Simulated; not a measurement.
What BLYP and CCSD(T) cost for CH8GeSi2

CH8GeSi2 (SMILES [SiH3][CH]1[SiH2][GeH2]1) has 12 atoms, and is taken here as neutral and with spin multiplicity 1. A run at the CCSD(T)/def2-TZVPP level (275 basis functions) needed 4.6 min, on 4 threads of an Arm Neoverse V1.

Neighbour distances include: Ge–Si 2.29 Å, Ge–C 2.02 Å, Si–C 1.85 to 1.88 Å, Ge–H 1.53 Å. Single points, computed with an electronic-structure code. Each run used 4 threads of an Arm Neoverse V1.

Method     Basis                       Energy (hartree)  Correlation energy (hartree)  HOMO–LUMO gap (eV)  Dipole (D)  Wall time  Notes
BLYP-D4    def2-TZVPP (275 functions)  −2698.93227       –                             4.41                –           3.0 s
revPBE-D4  def2-TZVPP (275 functions)  −2698.63408       –                             4.52                –           3.1 s
B97M-V     def2-TZVPP (275 functions)  −2698.37011       –                             4.87                –           13 s
r²SCAN-D4  def2-TZVPP (275 functions)  −2698.81492       –                             4.95                0.98        7.5 s      also forces
BHLYP-D4   def2-TZVPP (275 functions)  −2698.86480       –                             7.96                –           6.0 s
HSE06-D4   def2-TZVPP (275 functions)  −2698.33371       –                             5.51                –           7.0 s
PBE0-D4    def2-TZVPP (275 functions)  −2698.35019       –                             6.27                –           7.5 s
PBE-QIDH   def2-TZVPP (275 functions)  −2697.83829       –                             –                   –           9.0 s      20 frozen orbitals
MP2        def2-QZVPP (526 functions)  −2696.78892       −0.97791                      –                   –           49 s       20 frozen orbitals
RPA@PBE    def2-TZVPP (275 functions)  −2696.88195       −1.20383                      –                   –           7.0 s      20 frozen orbitals
CCSD(T)    def2-TZVPP (275 functions)  −2696.51652       −0.76703                      –                   –           4.6 min    20 frozen orbitals

On like hardware and at like settings, PBE-QIDH/def2-TZVPP took about 3.0 times as long as BLYP-D4/def2-TZVPP, RPA@PBE/def2-TZVPP about 2.4 times and CCSD(T)/def2-TZVPP about 92 times. No ratio to BLYP-D4/def2-TZVPP is drawn for r²SCAN-D4/def2-TZVPP or MP2/def2-QZVPP, since the runs differ in settings.

The CCSD(T)/def2-TZVPP run was launched with:
    dft run in.yaml --threads 4 --pin off --events-out ev --progress --plain --max-ram 10444MiB

Each time is the wall time of a single run on a shared host, where other jobs can slow it. The program was a development build of December 2026, and later builds may differ in speed. Unless noted, its times include a search for a lower state from other starts. Results belong to these settings; their convergence is not shown here.
